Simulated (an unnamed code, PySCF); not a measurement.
How long does CCSD(T) take for PH4?

PH4 has 5 atoms, and is taken here as neutral and with spin multiplicity 2. A run at the CCSD(T)/def2-QZVPP level (190 basis functions) needed 8.0 s in the unnamed code, on 4 threads of an Arm Neoverse V2.

Neighbour distances: P–H 1.41 to 1.52 Å. The geometry need not be a minimum. Single points, run with the unnamed code.

Method          Basis                       Energy (hartree)  Correlation energy (hartree)  Wall time  Hardware                                             Notes
PBE             cc-pVDZ (38 functions)      −343.48099        –                             0.58 s     1 thread, AMD EPYC 7R13 (Zen 3)                      unrestricted
r²SCAN          cc-pVDZ (38 functions)      −343.62236        –                             1.0 s      1 thread, AMD EPYC 7R13 (Zen 3)                      unrestricted
HF              cc-pVDZ (38 functions)      −342.96177        –                             0.22 s     1 thread, AMD EPYC 7R13 (Zen 3)                      unrestricted
B3LYP           cc-pVDZ (38 functions)      −343.67488        –                             0.67 s     1 thread, AMD EPYC 7R13 (Zen 3)                      unrestricted
PBE0            cc-pVDZ (38 functions)      −343.51678        –                             0.67 s     1 thread, AMD EPYC 7R13 (Zen 3)                      unrestricted
ωB97M-V         cc-pVDZ (38 functions)      −343.60101        –                             2.3 s      1 thread, AMD EPYC 7R13 (Zen 3)                      unrestricted
B2PLYP          cc-pVDZ (38 functions)      −343.50312        –                             0.72 s     1 thread, AMD EPYC 7R13 (Zen 3)                      5 frozen orbitals; unrestricted
MP2             cc-pVDZ (38 functions)      −343.10455        −0.14278                      0.18 s     1 thread, Arm Neoverse V2                            5 frozen orbitals; unrestricted
RPA@PBE         cc-pVDZ (38 functions)      −343.24402        −0.29608                      0.64 s     1 thread, AMD EPYC 7R13 (Zen 3)                      5 frozen orbitals; unrestricted
SC-NEVPT2(3,3)  cc-pVDZ (38 functions)      −343.10611        –                             0.61 s     1 thread, AMD EPYC 7R13 (Zen 3)                      frozen core; restricted open-shell
CCSD(T)         cc-pVDZ (38 functions)      −343.14124        −0.17947                      0.85 s     1 thread, AMD EPYC 7R13 (Zen 3)                      5 frozen orbitals; unrestricted
CCSD(T)         def2-TZVPP (98 functions)   −343.20137        −0.22019                      7.0 s      1 × NVIDIA H100 + 2 threads, AMD EPYC 7R13 (Zen 3)   5 frozen orbitals; unrestricted
CCSD(T)         def2-QZVPP (190 functions)  −343.22373        −0.23181                      8.0 s      4 threads, Arm Neoverse V2                           5 frozen orbitals; unrestricted
CCSDT(Q)        cc-pVDZ (38 functions)      −343.14219        −0.18042                      6.0 s      1 thread, AMD EPYC 7R13 (Zen 3)                      5 frozen orbitals; unrestricted
CCSDTQ          6-31G (21 functions)        −342.96374        −0.09470                      34 s       1 thread, Intel Xeon Platinum 8259CL (Cascade Lake)  5 frozen orbitals; unrestricted
full CI         6-31G (21 functions)        −342.96374        –                             21 s       1 thread, Intel Xeon Platinum 8259CL (Cascade Lake)  5 frozen orbitals; restricted open-shell

No ratio to PBE/cc-pVDZ is drawn for the higher levels, because of different hardware or settings or searches for a lower state. CCSDT(Q)/cc-pVDZ lies 0.95 millihartree below CCSD(T)/cc-pVDZ.

Another geometry was used too. Neighbour distances: P–H 1.42 to 1.54 Å. Single points, run with PySCF 2.14.0 (with in-house routines). Settings: unrestricted. Hardware for each run: 1 thread of an Arm Neoverse V1.

Method            Basis                            Energy (hartree)  Correlation energy (hartree)  Dipole (D)  Notes
HF                jun-cc-pV(T+d)Z (104 functions)  −342.98678        –                             0.36        density fitting
CAM-B3LYP-D3(BJ)  ma-def2-TZVP (65 functions)      −343.67398        –                             0.37        density fitting; also fields on a grid
MP2               jun-cc-pV(T+d)Z (104 functions)  −343.16761        −0.18085                      –           5 frozen orbitals
CCSD(T)           jun-cc-pV(T+d)Z (104 functions)  −343.20780        −0.22104                      –           5 frozen orbitals

No ratio to HF/jun-cc-pV(T+d)Z is drawn for CAM-B3LYP-D3(BJ)/ma-def2-TZVP, MP2/jun-cc-pV(T+d)Z or CCSD(T)/jun-cc-pV(T+d)Z, since the runs differ in settings. MP2/jun-cc-pV(T+d)Z gives 82 % of the correlation energy of CCSD(T)/jun-cc-pV(T+d)Z.

The CCSD(T)/def2-QZVPP run was launched with:
    dft run in.yaml --threads 4 --pin off --events-out ev --progress --plain --max-ram 9574MiB

Each time is the wall time of a single run on a shared host, where other jobs can slow it. Other jobs may have used the GPU too. The times of the unnamed code are those of a development build of December 2026. Unless noted, its times include a search for a lower state from other starts. The results hold for the settings shown, and need not be converged.
